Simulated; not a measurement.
# How long does MP2 take for C3H10NP?

C3H10NP has 15 atoms, and is taken here with a charge of +1 and with spin multiplicity 2. A run at the MP2/def2-TZVP level (221 basis functions) took 27 s, on 1 thread of an Arm Neoverse V2. Every run below took under a minute.

Neighbour distances: P–N 1.56 Å, C–P 1.80 to 1.82 Å, N–H 1.01 Å, C–H 1.09 Å. Single points, run with an electronic-structure code. Settings: unrestricted. Hardware for each run: 1 thread of an Arm Neoverse V2.

| Method | Basis | Energy (hartree) | Correlation energy (hartree) | Wall time | Notes |
| --- | --- | --- | --- | --- | --- |
| HF | 3-21G (69 functions) | −511.61351 | – | 3.9 s |  |
| B3LYP | 6-31G* (99 functions) | −516.14315 | – | 24 s |  |
| MP2 | def2-TZVP (221 functions) | −515.26691 | −0.81567 | 27 s | 9 frozen orbitals |

No ratio to HF/3-21G is drawn for B3LYP/6-31G* or MP2/def2-TZVP, since the runs differ in settings.

The MP2/def2-TZVP run was launched with `dft run input.yaml --threads 1 --pin off --max-ram 3480MiB --events-out events.jsonl --progress --plain --runs-dir runs`.

Times are wall-clock times, each measured once on a host shared with other jobs, which makes it rough. The program was a development build of December 2026, and later builds may differ in speed. Unless noted, its times include a search for a lower state from other starts. Results belong to these settings; their convergence is not shown here.
